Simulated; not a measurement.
# How long does CCSD(T) take for C3H9BrTi?

C3H9BrTi has 14 atoms, and is taken here as neutral and with spin multiplicity 1. A run at the CCSD(T)/def2-SVP level (150 basis functions) finished in 82 s, on 4 threads of an Arm Neoverse N1, building on an earlier run.

Neighbour distances: Ti–Br 2.36 Å, Ti–C 2.05 Å, C–H 1.10 to 1.11 Å. Single points, computed with an electronic-structure code. Settings: no search from other starts. Hardware for each run: 4 threads of an Arm Neoverse N1.

| Method | Basis | Energy (hartree) | Correlation energy (hartree) | HOMO–LUMO gap (eV) | Dipole (D) | Wall time | Notes |
| --- | --- | --- | --- | --- | --- | --- | --- |
| PBE-D4 | def2-TZVP (240 functions) | −3542.68632 | – | 3.34 | – | 5.5 s | started from an earlier run |
| revPBE-D4 | def2-TZVP (240 functions) | −3543.13409 | – | 3.38 | – | 5.5 s | started from an earlier run |
| B97M-V | def2-TZVP (240 functions) | −3542.78465 | – | 4.04 | – | 25 s | started from an earlier run |
| r²SCAN-D4 | def2-TZVP (240 functions) | −3543.34309 | – | 3.86 | 1.97 | 14 s | started from an earlier run; also forces |
| HF | STO-3G (60 functions) | −3502.06039 | – | 15.64 | – | 0.50 s |  |
| PBE0-D4 | def2-TZVP (240 functions) | −3542.80335 | – | 5.96 | – | 9.5 s | started from an earlier run |
| ωB97X-V | def2-TZVP (240 functions) | −3543.04787 | – | 10.75 | – | 24 s | started from an earlier run |
| MP2 | def2-TZVP (240 functions) | −3540.92896 | −1.19094 | – | – | 10 s | 17 frozen orbitals; started from an earlier run |
| RPA@PBE | def2-TZVP (240 functions) | −3541.54763 | −1.90763 | – | – | 15 s | 17 frozen orbitals; started from an earlier run |
| CCSD(T) | def2-SVP (150 functions) | −3540.24647 | −1.07489 | – | – | 82 s | 17 frozen orbitals; started from an earlier run |

No ratio to PBE-D4/def2-TZVP is drawn for the higher levels, because of different settings or a start from an earlier run.

The CCSD(T)/def2-SVP run was launched with `dft run in.yaml --threads 4 --pin off --events-out ev --progress --plain --max-ram 4787MiB`.

Each time is the wall time of a single run on a shared host, where other jobs can slow it. The program was a development build of December 2026, and later builds may differ in speed. Results belong to these settings; their convergence is not shown here.
